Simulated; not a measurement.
# The cost of calculations on CH3CaMgS

CH3CaMgS has 7 atoms, and is taken here with a charge of −1 and with spin multiplicity 1. A run at the r²SCAN-D4/def2-SVPD level (119 basis functions) took 3.9 s, on 2 threads of an Arm Neoverse V2.

Neighbour distances include: Ca–S 2.51 Å, Ca–Mg 3.13 Å, Mg–S 2.46 Å, Ca–C 2.32 Å. Single points, run with an electronic-structure code. Hardware for each run: 2 threads of an Arm Neoverse V2.

| Method | Basis | Energy (hartree) | Wall time | Notes |
| --- | --- | --- | --- | --- |
| r²SCAN-D4 | def2-SVPD (119 functions) | −1315.43441 | 3.9 s | no search from other starts |
| HF | STO-3G (39 functions) | −1299.18327 | 0.20 s |  |

No ratio is drawn from the two times, since the runs differ in settings.

The r²SCAN-D4/def2-SVPD run was launched with `dft run input.yaml --threads 2 --pin off --max-ram 4350MiB --events-out events.jsonl --progress --plain --runs-dir runs`.

Each time is the wall time of a single run on a shared host, where other jobs can slow it. The times of the program are those of a development build of December 2026. Unless noted, its times include a search for a lower state from other starts. Results belong to these settings; their convergence is not shown here.
